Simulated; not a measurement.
# The cost of calculations on FeSi127C128

The system is a supercell of composition FeSi127C128 with a charge of −1 per cell. A run at the HSE06 level (256 atoms, 1×1×1 shifted k mesh) needed 22 min, on one NVIDIA GB300 GPU and 8 threads of an Arm Neoverse V2.

Cell: 256 atoms, edges of 12.312, 10.663 and 20.152 Å, angles of 90°, 10.33 Å³ per atom. Single point with forces, populations and analysis of states, computed with an electronic-structure code. Settings: plane waves to 420 eV with PAW; a 1×1×1 shifted k mesh; spin-polarised; symmetry off. HSE06 took 22 min on one NVIDIA GB300 GPU and 8 threads of an Arm Neoverse V2. Result: largest force 0.935 eV/Å.

At one k point in this cell, the results of HSE06 may be off. The forces show that the atoms are well away from equilibrium.

Starting cell: 256 atoms, edges of 12.312, 10.663 and 20.152 Å, angles of 90°, 10.33 Å³ per atom. Its atoms' positions may differ from those above. Relaxation of the atoms, run with an electronic-structure code. Further output: populations. Settings: plane waves to 420 eV with PAW; a 1×1×1 shifted k mesh; spin-polarised; symmetry off. PBEsol took 71 s on one NVIDIA GB300 GPU and 8 threads of an Arm Neoverse V2. Result: gap 0.19 eV, net moment 1.00 μB.

The HSE06 run was launched with `dft run in.yaml --threads 8 --pin off --max-ram 118750MiB --runs-dir r --events-out ev --progress --plain --backend cuda --devices 0,`.

Each time is the wall time of a single run on a host shared with other jobs, which makes it rough. Other jobs may have used the GPU too. The program was a development build of December 2026, and later builds may differ in speed. With spin, its times can include a search for a lower state. Gaps lie between the cell's highest filled and lowest empty level on the k mesh. The results hold for the settings shown, and need not be converged.
